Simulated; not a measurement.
How long does MP2 take for C4Fe?

C4Fe has 5 atoms, and is taken here with a charge of +1 and with spin multiplicity 2. A run at the MP2/def2-TZVP level (169 basis functions) took 17 s, on 4 threads of an Intel Xeon at 2.5 GHz, building on an earlier run. Every run below took under a minute.

Neighbour distances: Fe–C 1.89 to 1.91 Å, C–C 1.35 to 1.36 Å. Single points, run with an electronic-structure code. Settings: def2-TZVP (169 functions); unrestricted; no search from other starts; started from an earlier run. Each one ran with 4 threads of an Intel Xeon at 2.5 GHz.

Method     Energy (hartree)  Correlation energy (hartree)  Wall time  Notes
PBE-D4     −1415.22040       –                             16 s       also forces
revPBE-D4  −1415.52453       –                             14 s
r²SCAN-D4  −1415.51455       –                             43 s
PBE0-D4    −1415.17894       –                             25 s
ωB97X-V    −1415.38249       –                             53 s
PBE-QIDH   −1414.94843       –                             18 s       9 frozen orbitals
MP2        −1414.28802       −0.95798                      17 s       9 frozen orbitals

No ratio to PBE-D4 is drawn for the higher levels, since the runs differ in settings. ⟨S²⟩ of the unrestricted determinant reaches 3.61, against 0.75 for a pure spin state.

The MP2 run was launched with:
    dft run in.yaml --threads 4 --pin off --events-out ev --progress --plain --max-ram 4787MiB

Times are wall-clock times, each measured once on a host shared with other jobs, which makes it rough. The program was a development build of December 2026, and later builds may differ in speed. The results hold for the settings shown, and need not be converged.
